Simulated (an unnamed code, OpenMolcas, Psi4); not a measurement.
# CH3BClFO: results and run times by method

CH3BClFO (SMILES OC(F)BCl) has 8 atoms, and is taken here as neutral and with spin multiplicity 3, which need not be its ground state. A run at the CCSD(T)/def2-SVP level (89 basis functions) took 2.3 min in the unnamed code, on 1 thread of an Arm Neoverse V2.

Neighbour distances include: B–Cl 1.73 Å, C–F 1.40 Å, C–O 1.38 Å, B–C 1.59 Å. Single points, run with the unnamed code. Settings: def2-SVP (89 functions); unrestricted. Each one ran with 1 thread of an Arm Neoverse V2.

| Method | Energy (hartree) | Correlation energy (hartree) | Wall time | Notes |
| --- | --- | --- | --- | --- |
| BLYP | −699.49920 | – | 11 s |  |
| PBE | −699.11172 | – | 11 s |  |
| r²SCAN | −699.41209 | – | 25 s |  |
| HF | −697.58597 | – | 13 s |  |
| B3LYP | −699.56583 | – | 15 s |  |
| PBE0 | −699.14514 | – | 17 s |  |
| ωB97M-V | −699.43445 | – | 2.6 min |  |
| B2PLYP | −699.17653 | – | 20 s | 9 frozen orbitals |
| MP2 | −698.30662 | −0.72066 | 9.9 s | 9 frozen orbitals |
| RPA@PBE | −698.69043 | −1.15896 | 22 s | 9 frozen orbitals |
| CCSD(T) | −698.37391 | −0.78794 | 2.3 min | 9 frozen orbitals |

No ratio to PBE is drawn for the higher levels, because of different settings or searches for a lower state. MP2 gives 91 % of the correlation energy of CCSD(T).

The geometry is the same as above. Single points, computed with Psi4 1.11. Settings: def2-SVP (89 functions); unrestricted.

| Method | Energy (hartree) | Correlation energy (hartree) | Dipole (D) | Notes |
| --- | --- | --- | --- | --- |
| revPBE | −699.40360 | – | 2.72 | also forces |
| r²SCAN | −699.41202 | – | 2.80 |  |
| HF | −697.58597 | – | 3.78 |  |
| BHLYP | −699.41977 | – | 2.58 | also forces |
| B2PLYP | −699.17653 | – | – | 9 frozen orbitals; density fitting for correlation |
| MP2 | −698.30663 | −0.72066 | – | 9 frozen orbitals |
| MP3 | −698.33709 | −0.75113 | – | 9 frozen orbitals |
| CCSD | −698.35295 | −0.76698 | – | 9 frozen orbitals |

On like hardware and at like settings, BHLYP took about as long as revPBE. No ratio to revPBE is drawn for the other higher levels, since the runs differ in hardware or settings. MP2 gives 94 % of the correlation energy of CCSD. The T1 diagnostic reaches 0.062, so coupled cluster is less dependable here than usual.

The geometry is the same as above. Single points, run with OpenMolcas 26.06. Settings: def2-SVP (89 functions); unrestricted. Each one ran with 1 thread of an Intel Xeon 6975P-C (Granite Rapids).

| Method | Energy (hartree) | Dipole (D) |
| --- | --- | --- |
| PBE | −699.11172 | 2.72 |
| r²SCAN | −699.41210 | 2.80 |
| HF | −697.58597 | 3.78 |
| B3LYP | −699.56583 | 2.64 |

The CCSD(T) run was launched with `dft run molecule.yaml --threads 1 --pin off --max-ram 3480MiB --events-out events.jsonl --progress --plain --runs-dir runs`.

Times are wall-clock times, each measured once on a host shared with other jobs, which makes it rough. The unnamed code was a development build of December 2026, and later builds may differ in speed. Unless noted, its times include a search for a lower state from other starts. Results belong to these settings; their convergence is not shown here.
